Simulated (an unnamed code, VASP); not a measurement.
The cost of calculations on Be4ZnSe

The system is a crystal of composition Be4ZnSe. A run at the r²SCAN level (6 atoms, 10×10×6 k mesh) finished in 96 s in the unnamed code, on 1 thread of an Intel Xeon at 2.5 GHz (Skylake/Cascade Lake).

Starting cell: 6 atoms, space group Pmm2, edges of 3.650, 3.650 and 5.140 Å, angles of 90°, 11.41 Å³ per atom. Relaxation of cell and atoms, run with VASP 6.6.1. Settings: plane waves to 600 eV with PAW (Be, Se, Zn); a 5×5×3 k mesh; no spin polarisation; PBE. Result: relaxed volume 12.61 Å³/atom, no gap.

Another cell: 6 atoms, space group Pmm2, edges of 3.367, 3.564 and 6.358 Å, angles of 90°, 12.72 Å³ per atom. Single point with forces and stress, run with the unnamed code. Settings: plane waves to 500 eV with PAW; a 10×10×6 k mesh; no spin polarisation. r²SCAN took 96 s on 1 thread of an Intel Xeon at 2.5 GHz (Skylake/Cascade Lake). Result: no gap, pressure −0.7 GPa, largest force 0.041 eV/Å.

The r²SCAN run was launched with:
    dft run input.yaml --threads 1 --pin off --max-ram 2560MiB --backend cpu --events-out ev --progress --plain --runs-dir out

Each time is the wall time of a single run on a shared host, where other jobs can slow it. The times of the unnamed code are those of a development build of December 2026. Results belong to these settings; their convergence is not shown here.
